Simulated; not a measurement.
# Timings for GaAs: r²SCAN and HSE06

The system is a periodic cell of composition GaAs. A run at the HSE06 level (96 atoms, 1×1×1 k mesh) finished in 90 s, on one NVIDIA H100 GPU and 11 threads of an AMD EPYC 7R13 (Zen 3).

Cell: 96 atoms, edges of 11.949, 13.826 and 13.158 Å, angles of 90°, 22.64 Å³ per atom. Single points with forces, populations and analysis of states, run with an electronic-structure code. Settings: a 1×1×1 k mesh; no spin polarisation. Hardware for each run: one NVIDIA H100 GPU and 11 threads of an AMD EPYC 7R13 (Zen 3).

| Method | Basis | Gap (eV) | Largest force (eV/Å) | Wall time |
| --- | --- | --- | --- | --- |
| r²SCAN | PAW, 500 eV | 0.99 | 0.060 | 7.4 s |
| HSE06 | PAW, 420 eV | 1.42 | 0.050 | 90 s |

No ratio is drawn from the two times, since the runs differ in settings.

The HSE06 run was launched with `dft run in.yaml --threads 11 --pin off --max-ram 112100MiB --runs-dir r --events-out ev --progress --plain --backend cuda --devices 0, --max-vram 75GiB`.

Each time is the wall time of a single run on a shared host, where other jobs can slow it. Other jobs may have used the GPU too. The program was a development build of December 2026, and later builds may differ in speed. Gaps are read on the k mesh, which can miss the band edges. The results hold for the settings shown, and need not be converged.
